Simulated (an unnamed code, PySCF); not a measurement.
# C5H11Cl: results and run times by method

C5H11Cl (SMILES CCC(C)CCl) has 17 atoms, and is taken here as neutral and with spin multiplicity 1. A run at the CCSD(T)/def2-SVP level (143 basis functions) took 27 s in the unnamed code, on 2 threads of an Intel Xeon Platinum 8375C (Ice Lake).

Neighbour distances: C–Cl 1.78 Å, C–C 1.52 to 1.54 Å, C–H 1.09 to 1.10 Å. TDDFT calculations with polarisability, run with PySCF 2.14.0 (with in-house routines). Settings: def2-SVPD (215 functions); density fitting. Hardware for each run: 1 thread of an Intel Xeon Platinum 8488C (Sapphire Rapids).

| Method | Lowest singlet excitation (eV) | HOMO–LUMO gap (eV) | Notes |
| --- | --- | --- | --- |
| OPBE | 6.79 | 6.60 | 1 singlet and 5 triplets; Tamm–Dancoff |
| PBE0 | 7.32 | 8.73 | 6 singlets and 2 triplets; also fields on a grid |

Another geometry was used too. Neighbour distances: C–Cl 1.82 Å, C–C 1.53 to 1.54 Å, C–H 1.11 to 1.12 Å. Single points, computed with the unnamed code. Hardware for each run: 2 threads of an Intel Xeon Platinum 8375C (Ice Lake).

| Method | Basis | Energy (hartree) | Correlation energy (hartree) | Wall time | Notes |
| --- | --- | --- | --- | --- | --- |
| MP2 | def2-TZVPP (351 functions) | −656.40745 | −1.07591 | 13 s | 10 frozen orbitals |
| CCSD(T) | def2-SVP (143 functions) | −655.93273 | −0.96953 | 27 s | 10 frozen orbitals |

No cost ratio is given, since the runs differ in settings.

Neighbour distances: C–Cl 1.78 Å, C–C 1.52 to 1.54 Å, C–H 1.09 to 1.10 Å. Single point, computed with the unnamed code. Settings: def2-SVP (143 functions); no search from other starts. r²SCAN-D4 took 3.3 s on 2 threads of an Arm Neoverse V2. Result: energy −656.91909 hartree.

The CCSD(T)/def2-SVP run was launched with `dft run input.yaml --threads 2 --pin off --max-ram 5220MiB --events-out events.jsonl --progress --plain --runs-dir runs`.

Each time is the wall time of a single run on a shared host, where other jobs can slow it. The times of the unnamed code are those of a development build of December 2026. Unless noted, its times include a search for a lower state from other starts. The results hold for the settings shown, and need not be converged.
